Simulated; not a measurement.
C4H11AlSi: results and run times by method

C4H11AlSi (SMILES C=C[SiH2]C[CH2][AlH2]) has 17 atoms, and is taken here as neutral and with spin multiplicity 1. A run at the r²SCAN-D4/def2-SVP level (147 basis functions) needed 2.3 s, on 4 threads of an Arm Neoverse V1. Every run below took under ten seconds.

Neighbour distances include: Si–C 1.88 to 1.90 Å, Al–C 2.00 Å, C–C 1.32 to 1.55 Å, Si–H 1.46 to 1.49 Å. Single points, run with an electronic-structure code. Hardware for each run: 4 threads of an Arm Neoverse V1.

Method     Basis                     Energy (hartree)  Wall time  Notes
r²SCAN-D4  def2-SVP (147 functions)  −690.47616        2.3 s      no search from other starts
HF         STO-3G (49 functions)     −680.61293        0.18 s

No cost ratio is given, since the runs differ in settings.

The r²SCAN-D4/def2-SVP run was launched with:
    dft run input.yaml --threads 4 --pin off --max-ram 7830MiB --events-out events.jsonl --progress --plain --runs-dir runs

Each time is the wall time of a single run on a shared host, where other jobs can slow it. The program was a development build of December 2026, and later builds may differ in speed. Unless noted, its times include a search for a lower state from other starts. The results hold for the settings shown, and need not be converged.
